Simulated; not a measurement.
CH3BOS: results and run times by method

CH3BOS (SMILES BOC=S) has 7 atoms, and is taken here as neutral and with spin multiplicity 1. A run at the CCSD(T)/def2-TZVPP level (177 basis functions) finished in 35 s, on 2 threads of an Arm Neoverse V2. Every run below took under a minute.

Neighbour distances include: C–S 1.60 Å, C–O 1.34 Å, B–O 1.37 Å, C–H 1.09 Å. Single points, run with an electronic-structure code. Settings: def2-TZVPP (177 functions). Hardware for each run: 2 threads of an Arm Neoverse V2.

Method     Energy (hartree)  Correlation energy (hartree)  HOMO–LUMO gap (eV)  Wall time  Notes
PBE-D4     −537.90398        –                             –                   1.6 s
r²SCAN-D4  −538.13790        –                             –                   3.6 s
B3LYP-D4   −538.27770        –                             –                   2.5 s
PBE0-D4    −537.94070        –                             4.79                2.3 s
ωB97M-V    −538.16987        –                             –                   7.0 s
CCSD(T)    −537.48742        −0.72254                      –                   35 s       8 frozen orbitals

With matching settings and hardware, r²SCAN-D4 took about 2.3 times as long as PBE-D4, ωB97M-V about 4.5 times and CCSD(T) about 23 times.

The CCSD(T) run was launched with:
    dft run in.yaml --threads 2 --pin off --events-out ev --progress --plain --max-ram 4352MiB

Times are wall-clock times, each measured once on a shared host, where other jobs can slow it. The program was a development build of December 2026, and later builds may differ in speed. Unless noted, its times include a search for a lower state from other starts. Results belong to these settings; their convergence is not shown here.
